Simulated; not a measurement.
# C4H9FO: results and run times by method

C4H9FO (SMILES CC(O)C(C)F) has 15 atoms, and is taken here as neutral and with spin multiplicity 1. A run at the CCSD(T)/def2-SVP level (129 basis functions) took 32 s, on 2 threads of an Arm Neoverse V2. Every run below took under a minute.

Neighbour distances include: C–F 1.41 Å, C–O 1.41 Å, C–C 1.51 to 1.53 Å, O–H 0.97 Å. Single points, run with an electronic-structure code. Each one ran with 2 threads of an Arm Neoverse V2.

| Method | Basis | Energy (hartree) | Correlation energy (hartree) | Wall time | Notes |
| --- | --- | --- | --- | --- | --- |
| MP2 | def2-TZVPP (312 functions) | −332.33807 | −1.18722 | 11 s | 6 frozen orbitals |
| CCSD(T) | def2-SVP (129 functions) | −331.78878 | −1.02785 | 32 s | 6 frozen orbitals |

No cost ratio is given, since the runs differ in settings.

Another geometry was used too. Neighbour distances include: C–F 1.39 Å, C–O 1.41 Å, C–C 1.52 to 1.54 Å, O–H 0.96 Å. Single point, run with an electronic-structure code. Settings: def2-SVP (129 functions); no search from other starts. r²SCAN-D4 took 2.4 s on 2 threads of an Arm Neoverse V2. Result: energy −332.48006 hartree.

The CCSD(T)/def2-SVP run was launched with `dft run input.yaml --threads 2 --pin off --max-ram 4350MiB --events-out events.jsonl --progress --plain --runs-dir runs`.

Each time is the wall time of a single run on a shared host, where other jobs can slow it. The times of the program are those of a development build of December 2026. Unless noted, its times include a search for a lower state from other starts. The results hold for the settings shown, and need not be converged.
